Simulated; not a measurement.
What PBE and CCSD(T) cost for C2H9AlOSi

C2H9AlOSi (SMILES C[SiH2][AlH][CH2]O) has 14 atoms, and is taken here as neutral and with spin multiplicity 1. A run at the CCSD(T)/def2-TZVPP level (303 basis functions) finished in 15 min, on 4 threads of an Arm Neoverse V1.

Neighbour distances include: Al–Si 2.46 Å, Si–C 1.88 Å, Al–C 1.98 Å, C–O 1.43 Å. Single points, run with an electronic-structure code. Each run used 4 threads of an Arm Neoverse V1.

Method     Basis                       Energy (hartree)  Correlation energy (hartree)  HOMO–LUMO gap (eV)  Dipole (D)  Wall time  Notes
PBE-D4     def2-TZVPP (303 functions)  −688.35335        –                             3.53                2.04        3.4 s      also forces
r²SCAN-D4  def2-TZVPP (303 functions)  −688.68892        –                             3.99                2.05        7.0 s      also forces
B3LYP-D4   def2-TZVPP (303 functions)  −688.90279        –                             5.00                2.02        9.5 s      also forces
PBE0-D4    def2-TZVPP (303 functions)  −688.42157        –                             5.38                –           5.5 s
ωB97X-V    def2-TZVPP (303 functions)  −688.69909        –                             9.52                –           13 s
B2PLYP     def2-TZVPP (303 functions)  −688.46208        –                             –                   –           9.5 s      13 frozen orbitals
MP2        def2-QZVPP (581 functions)  −687.62759        −0.85570                      –                   –           45 s       13 frozen orbitals
CCSD(T)    def2-TZVPP (303 functions)  −687.63965        −0.89111                      –                   –           15 min     13 frozen orbitals

At the same numerical settings on the same kind of machine, r²SCAN-D4/def2-TZVPP took about 2.1 times as long as PBE-D4/def2-TZVPP, and B3LYP-D4/def2-TZVPP about 2.8 times. No ratio to PBE-D4/def2-TZVPP is drawn for the other higher levels, since the runs differ in settings.

The CCSD(T)/def2-TZVPP run was launched with:
    dft run in.yaml --threads 4 --pin off --events-out ev --progress --plain --max-ram 10444MiB

Each time is the wall time of a single run on a host shared with other jobs, which makes it rough. The times of the program are those of a development build of December 2026. Unless noted, its times include a search for a lower state from other starts. The results hold for the settings shown, and need not be converged.
